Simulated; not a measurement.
Hf2TiO5: results and run times by method

The system is a crystal of composition Hf2TiO5. A run at the r²SCAN level (8 atoms, 6×6×8 k mesh) needed 7.3 min, on 1 thread of an Intel Xeon Platinum 8259CL (Cascade Lake). Every run below took under ten minutes.

Starting cell: 8 atoms, space group P6/mmm, edges of 4.201, 4.201 and 7.546 Å, angles of 90°, 90° and 120°, 14.42 Å³ per atom. Relaxation of cell and atoms, run with an electronic-structure code. Further output: populations. Settings: plane waves to 420 eV with PAW; a 3×3×2 k mesh; spin-polarised. PBE took 3.1 min on 1 thread of an Intel Xeon Platinum 8259CL (Cascade Lake). Result: relaxed volume 13.34 Å³/atom, no gap, net moment 0.01 μB.

Another cell: 8 atoms, space group P6/mmm, edges of 6.827, 6.827 and 4.128 Å, angles of 90°, 90° and 120°, 20.83 Å³ per atom. Single point with forces, stress and populations, computed with an electronic-structure code. Settings: plane waves to 500 eV with PAW; a 6×6×8 k mesh; spin-polarised. r²SCAN took 7.3 min on 1 thread of an Intel Xeon Platinum 8259CL (Cascade Lake). Result: no gap, pressure −2.3 GPa, net moment 2.00 μB.

The r²SCAN run was launched with:
    dft run input.yaml --threads 1 --pin off --max-ram 2560MiB --backend cpu --events-out ev --progress --plain --runs-dir out

Times are wall-clock times, each measured once on a shared host, where other jobs can slow it. The times of the program are those of a development build of December 2026. With spin, its times can include a search for a lower state. The 3×3×2 mesh is coarse, and a denser one would cost more. Some runs may not have reached the lowest state. The results hold for the settings shown, and need not be converged.
